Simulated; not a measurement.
# The cost of calculations on YbF2

The system is a crystal of composition YbF2. A run at the r²SCAN level (6 atoms, 8×8×6 k mesh) took 46 s, on 1 thread of an Arm Neoverse V1.

Starting cell: 6 atoms, space group P4/nmm, edges of 3.423, 3.423 and 6.835 Å, angles of 90°, 13.35 Å³ per atom. Relaxation of cell and atoms, run with an electronic-structure code. Further output: populations. Settings: plane waves to 420 eV with PAW; a 4×4×2 k mesh; spin-polarised. PBE took 83 s on 1 thread of an Arm Neoverse V1. Result: relaxed volume 14.07 Å³/atom, no gap.

Another cell: 6 atoms, space group P4/nmm, edges of 3.774, 3.774 and 5.953 Å, angles of 90°, 14.13 Å³ per atom. Single point with forces and stress, run with an electronic-structure code. Settings: plane waves to 500 eV with PAW; an 8×8×6 k mesh; no spin polarisation. r²SCAN took 46 s on 1 thread of an Arm Neoverse V1. Result: no gap, pressure −4.7 GPa, largest force 0.146 eV/Å.

The r²SCAN run was launched with `dft run input.yaml --threads 1 --pin off --max-ram 2560MiB --backend cpu --events-out ev --progress --plain --runs-dir out`.

Times are wall-clock times, each measured once on a host shared with other jobs, which makes it rough. The program was a development build of December 2026, and later builds may differ in speed. The 4×4×2 mesh is coarse, and a denser one would cost more. Some runs may not have reached the lowest state. The results hold for the settings shown, and need not be converged.
